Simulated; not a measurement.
# What PBE and CCSD(T) cost for CH5F2NOSi

CH5F2NOSi (SMILES N[SiH2]C(O)(F)F) has 11 atoms, and is taken here as neutral and with spin multiplicity 1. A run at the CCSD(T)/def2-TZVPP level (267 basis functions) needed 5.4 min, on 4 threads of an Arm Neoverse V2.

Neighbour distances include: Si–N 1.71 Å, Si–C 1.93 Å, C–F 1.37 Å, C–O 1.35 Å. Single points, computed with an electronic-structure code. Hardware for each run: 4 threads of an Arm Neoverse V2.

| Method | Basis | Energy (hartree) | Correlation energy (hartree) | HOMO–LUMO gap (eV) | Dipole (D) | Wall time | Notes |
| --- | --- | --- | --- | --- | --- | --- | --- |
| PBE-D4 | def2-TZVPP (267 functions) | −659.95340 | – | 5.72 | 1.87 | 2.7 s | also forces |
| r²SCAN-D4 | def2-TZVPP (267 functions) | −660.28569 | – | 6.55 | 1.90 | 5.5 s | also forces |
| PBE0-D4 | def2-TZVPP (267 functions) | −659.98501 | – | 8.04 | – | 3.3 s |  |
| ωB97M-V | def2-TZVPP (267 functions) | −660.35418 | – | 11.94 | 1.89 | 13 s | also forces |
| ωB97X-V | def2-TZVPP (267 functions) | −660.31532 | – | 12.45 | – | 8.5 s |  |
| B2PLYP | def2-TZVPP (267 functions) | −660.12865 | – | – | – | 6.5 s | 10 frozen orbitals |
| MP2 | def2-QZVPP (505 functions) | −659.47659 | −1.33679 | – | – | 27 s | 10 frozen orbitals |
| CCSD(T) | def2-TZVPP (267 functions) | −659.41904 | −1.30497 | – | – | 5.4 min | 10 frozen orbitals |

At the same numerical settings on the same kind of machine, r²SCAN-D4/def2-TZVPP took about 2.0 times as long as PBE-D4/def2-TZVPP, and ωB97M-V/def2-TZVPP about 4.6 times. No ratio to PBE-D4/def2-TZVPP is drawn for the other higher levels, since the runs differ in settings.

The CCSD(T)/def2-TZVPP run was launched with `dft run in.yaml --threads 4 --pin off --events-out ev --progress --plain --max-ram 10444MiB`.

Times are wall-clock times, each measured once on a host shared with other jobs, which makes it rough. The program was a development build of December 2026, and later builds may differ in speed. Unless noted, its times include a search for a lower state from other starts. Results belong to these settings; their convergence is not shown here.
